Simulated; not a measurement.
# What PBE and MP2 cost for C9H10O

C9H10O has 20 atoms, and is taken here with a charge of +1 and with spin multiplicity 2. A run at the MP2/def2-QZVPP level (870 basis functions) finished in 30 s, on one NVIDIA H100 GPU and 4 threads of an AMD EPYC 7R13 (Zen 3).

Neighbour distances: C–O 1.40 to 1.41 Å, C–C 1.38 to 1.51 Å, C–H 1.08 to 1.10 Å. Single points, run with an electronic-structure code. Settings: unrestricted. Each one ran with one NVIDIA H100 GPU and 4 threads of an AMD EPYC 7R13 (Zen 3).

| Method | Basis | Energy (hartree) | Correlation energy (hartree) | Wall time | Notes |
| --- | --- | --- | --- | --- | --- |
| PBE-D4 | def2-TZVPP (450 functions) | −423.52228 | – | 30 s |  |
| r²SCAN-D4 | def2-TZVPP (450 functions) | −423.80403 | – | 32 s |  |
| B3LYP-D4 | def2-TZVPP (450 functions) | −424.07376 | – | 28 s |  |
| PBE0-D4 | def2-TZVPP (450 functions) | −423.55318 | – | 34 s |  |
| ωB97M-V | def2-TZVPP (450 functions) | −423.86241 | – | 36 s |  |
| B2PLYP | def2-TZVPP (450 functions) | −423.66712 | – | 19 s | 10 frozen orbitals |
| MP2 | def2-TZVPP (450 functions) | −422.98250 | −1.60783 | 16 s | 10 frozen orbitals |
| MP2 | def2-QZVPP (870 functions) | −423.10760 | −1.71498 | 30 s | 10 frozen orbitals |

No ratio to PBE-D4/def2-TZVPP is drawn for the higher levels, because of different settings or searches for a lower state.

The MP2/def2-QZVPP run was launched with `dft run in.yaml --threads 4 --pin off --events-out ev --progress --plain --max-ram 66560MiB --backend cuda --devices 0, --max-vram 37GiB`.

Times are wall-clock times, each measured once on a host shared with other jobs, which makes it rough. Other jobs may have used the GPU too. The program was a development build of December 2026, and later builds may differ in speed. Unless noted, its times include a search for a lower state from other starts. The results hold for the settings shown, and need not be converged.
